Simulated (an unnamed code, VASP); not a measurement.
# CH4 at 2 levels of theory: results, times and hardware

The system is a crystal of composition CH4. A relaxation of cell and atoms at the r²SCAN+rVV10 level (10 atoms, 8×6×8 k mesh) finished in 1.7 h in VASP, with 1 MPI rank on an AMD EPYC (Zen 5).

Starting cell: 10 atoms, space group I4/mmm, edges of 3.506, 4.125 and 4.131 Å, angles of 90°, 126.1° and 90°, 4.83 Å³ per atom. Relaxation of cell and atoms, run with VASP 6.6.1. Settings: plane waves to 660 eV with PAW (C, H); an 8×6×8 k mesh; no spin polarisation. r²SCAN+rVV10 took 1.7 h with 1 MPI rank on an AMD EPYC (Zen 5). Result: relaxed volume 4.88 Å³/atom, no gap.

The time of r²SCAN+rVV10 includes a first relaxation with PBE, which took 38 min.

Starting cell: 5 atoms, space group C2/m, edges of 2.840, 2.840 and 4.398 Å, angles of 91.6°, 91.6° and 89.9°, 7.09 Å³ per atom. Relaxation of cell and atoms, computed with the unnamed code. Settings: plane waves to 420 eV with PAW; a 14×14×8 k mesh; no spin polarisation; PBE. Result: relaxed volume 7.28 Å³/atom, no gap.

Each step of the r²SCAN+rVV10 run was launched with `mpirun -np 1 vasp_std > vasp.out`.

Times are wall-clock times, each measured once on a host shared with other jobs, which makes it rough. The results hold for the settings shown, and need not be converged.
